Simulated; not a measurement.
# The cost of calculations on BSiHF

BSiHF (SMILES B=[Si]F) has 4 atoms, and is taken here as neutral and with spin multiplicity 2. A geometry optimisation at the PBE0/def2-TZVP level (105 basis functions) needed 64 s, on 1 thread of an Intel Xeon Platinum 8375C (Ice Lake). Every run below took under five minutes.

Neighbour distances: Si–F 1.63 Å, B–Si 1.79 Å, B–H 1.16 Å. Single points, computed with an electronic-structure code. Settings: unrestricted. Each run used 1 thread of an AMD EPYC (Zen 3).

| Method | Basis | Energy (hartree) | Wall time | Notes |
| --- | --- | --- | --- | --- |
| r²SCAN-D4 | def2-SVP (51 functions) | −414.39962 | 4.2 s | no search from other starts |
| HF | STO-3G (20 functions) | −408.41080 | 1.5 s |  |

No ratio is drawn from the two times, since the runs differ in settings. ⟨S²⟩ of the unrestricted determinant reaches 1.44, against 0.75 for a pure spin state.

Neighbour distances at the start: Si–F 1.63 Å, B–Si 1.79 Å, B–H 1.16 Å. Geometry optimisation, computed with an electronic-structure code. Settings: def2-TZVP (105 functions); unrestricted. PBE0 took 64 s on 1 thread of an Intel Xeon Platinum 8375C (Ice Lake). Result: energy −414.50646 hartree, dipole 1.41 D.

The PBE0/def2-TZVP run was launched with `dft run in.yaml --threads 1 --pin off --events-out ev --progress --plain --max-ram 2176MiB`.

Each time is the wall time of a single run on a shared host, where other jobs can slow it. The program was a development build of December 2026, and later builds may differ in speed. Unless noted, its times include a search for a lower state from other starts. Results belong to these settings; their convergence is not shown here.
